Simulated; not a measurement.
# C7H4BrCoO2 at 6 levels of theory: results, times and hardware

C7H4BrCoO2 has 15 atoms, and is taken here with a charge of +1 and with spin multiplicity 2. A run at the B3LYP-D4/def2-TZVP level (396 basis functions) finished in 11 s, on one NVIDIA H100 GPU and 2 threads of an AMD EPYC 7R13 (Zen 3), building on an earlier run. Every run below took under a minute.

Neighbour distances include: C–Br 1.88 Å, Co–C 1.72 to 2.11 Å, C–O 1.15 Å, C–C 1.41 to 1.45 Å. Single points, run with an electronic-structure code. Settings: def2-TZVP (396 functions); unrestricted; no search from other starts. Each one ran with one NVIDIA H100 GPU and 2 threads of an AMD EPYC 7R13 (Zen 3).
- LDA (started from an earlier run): 6.5 s; energy −4366.91781 hartree
- PBE-D4 (started from an earlier run): 8.0 s; energy −4375.42754 hartree
- r²SCAN-D4 (started from an earlier run): 12 s; energy −4376.25180 hartree
- B3LYP-D4 (started from an earlier run): 11 s; energy −4376.54953 hartree
- HSE06-D4 (started from an earlier run): 11 s; energy −4375.44102 hartree
- PBE0-D4: 13 s; energy −4375.46380 hartree

No ratio to PBE-D4 is drawn for the higher levels, because of different settings or a start from an earlier run.

The B3LYP-D4 run was launched with `dft run in.yaml --threads 2 --pin off --events-out ev --progress --plain --max-ram 32768MiB --backend cuda --devices 0, --max-vram 18GiB`.

Each time is the wall time of a single run on a shared host, where other jobs can slow it. Other jobs may have used the GPU too. The times of the program are those of a development build of December 2026. The results hold for the settings shown, and need not be converged.
